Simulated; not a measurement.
# How long does CCSD(T) take for CH8ClFSi3?

CH8ClFSi3 (SMILES C[SiH](F)[SiH2][SiH2]Cl) has 14 atoms, and is taken here as neutral and with spin multiplicity 1. A run at the CCSD(T)/def2-SVP level (140 basis functions) needed 8.1 s, on 4 threads of an Intel Xeon Platinum 8375C (Ice Lake). Every run below took under ten seconds.

Neighbour distances include: Si–Cl 2.10 Å, Si–Si 2.35 to 2.36 Å, Si–F 1.65 Å, Si–C 1.87 Å. Single points, run with an electronic-structure code. Each one ran with 4 threads of an Intel Xeon Platinum 8375C (Ice Lake).

| Method | Basis | Energy (hartree) | Correlation energy (hartree) | Wall time | Notes |
| --- | --- | --- | --- | --- | --- |
| MP2 | def2-TZVPP (342 functions) | −1469.47744 | −0.98488 | 6.3 s | 22 frozen orbitals |
| CCSD(T) | def2-SVP (140 functions) | −1468.70579 | −0.85600 | 8.1 s | 22 frozen orbitals |

No ratio is drawn from the two times, since the runs differ in settings.

Another geometry was used too. Neighbour distances include: Si–Cl 2.04 Å, Si–Si 2.32 to 2.33 Å, Si–F 1.63 Å, Si–C 1.90 Å. Single point, computed with an electronic-structure code. Settings: def2-SVP (140 functions); no search from other starts. r²SCAN-D4 took 1.1 s on 4 threads of an Intel Xeon Platinum 8375C (Ice Lake). Result: energy −1470.84684 hartree.

The CCSD(T)/def2-SVP run was launched with `dft run input.yaml --threads 4 --pin off --max-ram 7830MiB --events-out events.jsonl --progress --plain --runs-dir runs`.

Times are wall-clock times, each measured once on a host shared with other jobs, which makes it rough. The times of the program are those of a development build of December 2026. Unless noted, its times include a search for a lower state from other starts. The results hold for the settings shown, and need not be converged.
